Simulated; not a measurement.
What PBE and HSE06 cost for SnBr2

The system is a crystal of composition SnBr2. A run at the HSE06 level (6 atoms, 4×4×4 k mesh) took 8.4 min, on 4 threads of an Arm Neoverse V2. Every run below took under ten minutes.

Cell: 6 atoms, space group P4_2/nmc, edges of 5.187, 5.187 and 7.447 Å, angles of 90°, 33.39 Å³ per atom. Single points, computed with an electronic-structure code. Settings: no spin polarisation. Each run used 4 threads of an Arm Neoverse V2.

Method  Basis        k mesh  Gap (eV)  Pressure (GPa)  Largest force (eV/Å)  Wall time  Notes
PBE     PAW, 420 eV  4×4×4   2.18      0.0             0.000                 2.2 s      also forces and stress
r²SCAN  PAW, 500 eV  6×6×4   2.49      –               –                     24 s       started from an earlier run; also bands on a path
HSE06   PAW, 420 eV  4×4×4   2.95      −0.7            0.020                 8.4 min    also forces, stress, bands on a path, DOS and populations

No ratio to PBE is drawn for r²SCAN or HSE06, since the runs differ in settings. From PBE to HSE06 the gap goes from 2.18 to 2.95 eV.

The HSE06 run was launched with:
    dft run input.yaml --threads 4 --pin off --max-ram 8192MiB --backend cpu --events-out ev --progress --plain --runs-dir out

Times are wall-clock times, each measured once on a shared host, where other jobs can slow it. The times of the program are those of a development build of December 2026. Gaps are read on the k mesh, which can miss the band edges. The results hold for the settings shown, and need not be converged.
